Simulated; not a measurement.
# C4H4OS2: results and run times by method

C4H4OS2 (SMILES Oc1ccsc1S) has 11 atoms, and is taken here as neutral and with spin multiplicity 1. A run at the CCSD(T)/def2-SVP level (126 basis functions) finished in 22 s, on 2 threads of an Intel Xeon at 2.7 GHz. Every run below took under a minute.

Neighbour distances include: C–S 1.73 to 1.76 Å, C–O 1.34 Å, C–C 1.37 to 1.43 Å, S–H 1.36 Å. Single points, computed with an electronic-structure code. Each run used 2 threads of an Intel Xeon at 2.7 GHz.

| Method | Basis | Energy (hartree) | Correlation energy (hartree) | Wall time | Notes |
| --- | --- | --- | --- | --- | --- |
| MP2 | def2-TZVPP (295 functions) | −1025.03152 | −1.21978 | 14 s | 15 frozen orbitals |
| CCSD(T) | def2-SVP (126 functions) | −1024.32235 | −1.05373 | 22 s | 15 frozen orbitals |

No ratio is drawn from the two times, since the runs differ in settings.

Another geometry was used too. Neighbour distances include: C–S 1.72 to 1.77 Å, C–O 1.35 Å, C–C 1.35 to 1.42 Å, S–H 1.33 Å. Single point, run with an electronic-structure code. Settings: def2-SVP (126 functions); no search from other starts. r²SCAN-D4 took 2.7 s on 2 threads of an Intel Xeon at 2.7 GHz. Result: energy −1025.82010 hartree.

The CCSD(T)/def2-SVP run was launched with `dft run input.yaml --threads 2 --pin off --max-ram 4350MiB --events-out events.jsonl --progress --plain --runs-dir runs`.

Times are wall-clock times, each measured once on a shared host, where other jobs can slow it. The times of the program are those of a development build of December 2026. Unless noted, its times include a search for a lower state from other starts. Results belong to these settings; their convergence is not shown here.
